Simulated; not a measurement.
# InH2SOCl: results and run times by method

InH2SOCl (SMILES [OH][In]([SH])[Cl]) has 6 atoms, and is taken here as neutral and with spin multiplicity 1. A run at the CCSD(T)/def2-TZVPP level (193 basis functions) needed 22 s, on one NVIDIA H100 GPU and 2 threads of an AMD EPYC 7R13 (Zen 3).

Neighbour distances include: In–Cl 2.30 Å, In–S 2.36 Å, In–O 1.97 Å, S–H 1.34 Å. Single points, run with an electronic-structure code. Settings: core potential.

| Method | Basis | Energy (hartree) | Correlation energy (hartree) | HOMO–LUMO gap (eV) | Dipole (D) | Wall time | Hardware | Notes |
| --- | --- | --- | --- | --- | --- | --- | --- | --- |
| LDA | def2-TZVPP (193 functions) | −1121.40338 | – | 3.67 | – | 2.7 s | 2 threads, AMD EPYC 7R13 (Zen 3) |  |
| revPBE-D4 | def2-TZVPP (193 functions) | −1125.00185 | – | 3.87 | – | 3.5 s | 2 threads, AMD EPYC 7R13 (Zen 3) |  |
| B97M-V | def2-TZVPP (193 functions) | −1124.88046 | – | 4.33 | – | 11 s | 2 threads, AMD EPYC 7R13 (Zen 3) |  |
| r²SCAN-D4 | def2-TZVPP (193 functions) | −1125.10235 | – | 4.34 | 3.12 | 9.1 s | 2 threads, AMD EPYC 7R13 (Zen 3) | also forces |
| CAM-B3LYP-D4 | def2-TZVPP (193 functions) | −1125.10483 | – | 8.22 | – | 9.0 s | 2 threads, AMD EPYC 7R13 (Zen 3) |  |
| HSE06-D4 | def2-TZVPP (193 functions) | −1124.73625 | – | 5.19 | – | 7.0 s | 2 threads, AMD EPYC 7R13 (Zen 3) |  |
| PBE0-D4 | def2-TZVPP (193 functions) | −1124.75592 | – | 5.96 | – | 6.0 s | 2 threads, AMD EPYC 7R13 (Zen 3) |  |
| PBE-QIDH | def2-TZVPP (193 functions) | −1124.36998 | – | – | – | 13 s | 2 threads, AMD EPYC 7R13 (Zen 3) | 15 frozen orbitals |
| RPA@PBE | def2-TZVPP (193 functions) | −1123.74067 | −1.36526 | – | – | 7.5 s | 2 threads, AMD EPYC 7R13 (Zen 3) | 15 frozen orbitals |
| CCSD(T) | def2-SVP (86 functions) | −1122.61693 | −0.58439 | – | – | 8.5 s | 2 threads, AMD EPYC 7R13 (Zen 3) | 15 frozen orbitals |
| CCSD(T) | def2-TZVPP (193 functions) | −1123.38808 | −0.94855 | – | – | 22 s | 1 × NVIDIA H100 + 2 threads, AMD EPYC 7R13 (Zen 3) | 15 frozen orbitals |

No ratio to LDA/def2-TZVPP is drawn for the higher levels, because of different hardware or settings or possibly different loads on the hosts. A busy host probably lengthened the run of CCSD(T)/def2-TZVPP.

The CCSD(T)/def2-TZVPP run was launched with `dft run in.yaml --threads 2 --pin off --events-out ev --progress --plain --max-ram 32768MiB --backend cuda --devices 0, --max-vram 18GiB`.

Times are wall-clock times, each measured once on a shared host, where other jobs can slow it. Other jobs may have used the GPU too. The times of the program are those of a development build of December 2026. Unless noted, its times include a search for a lower state from other starts. The results hold for the settings shown, and need not be converged.
